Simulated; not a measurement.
# C4H8GeO at 3 levels of theory: results, times and hardware

C4H8GeO (SMILES C=C[C]1([GeH3])CO1) has 14 atoms, and is taken here as neutral and with spin multiplicity 1. A run at the CCSD(T)/def2-SVP level (142 basis functions) took 81 s, on 2 threads of an Intel Xeon at 2.5 GHz (Skylake/Cascade Lake).

Neighbour distances include: Ge–C 1.98 Å, C–O 1.42 to 1.43 Å, C–C 1.34 to 1.49 Å, Ge–H 1.54 Å. Single points, run with an electronic-structure code. Each run used 2 threads of an Intel Xeon at 2.5 GHz (Skylake/Cascade Lake).

| Method | Basis | Energy (hartree) | Correlation energy (hartree) | Wall time | Notes |
| --- | --- | --- | --- | --- | --- |
| MP2 | def2-TZVPP (315 functions) | −2307.51351 | −1.15285 | 34 s | 14 frozen orbitals |
| CCSD(T) | def2-SVP (142 functions) | −2306.87438 | −1.04112 | 81 s | 14 frozen orbitals |

No cost ratio is given, since the runs differ in settings.

Another geometry was used too. Neighbour distances include: Ge–C 1.97 Å, C–O 1.39 to 1.41 Å, C–C 1.32 to 1.48 Å, Ge–H 1.49 to 1.50 Å. Single point, run with an electronic-structure code. Settings: def2-SVP (142 functions); no search from other starts. r²SCAN-D4 took 12 s on 2 threads of an Intel Xeon at 2.5 GHz (Skylake/Cascade Lake). Result: energy −2308.80655 hartree, HOMO–LUMO gap 5.46 eV.

The CCSD(T)/def2-SVP run was launched with `dft run input.yaml --threads 2 --pin off --max-ram 5220MiB --events-out events.jsonl --progress --plain --runs-dir runs`.

Each time is the wall time of a single run on a host shared with other jobs, which makes it rough. The program was a development build of December 2026, and later builds may differ in speed. Unless noted, its times include a search for a lower state from other starts. Results belong to these settings; their convergence is not shown here.
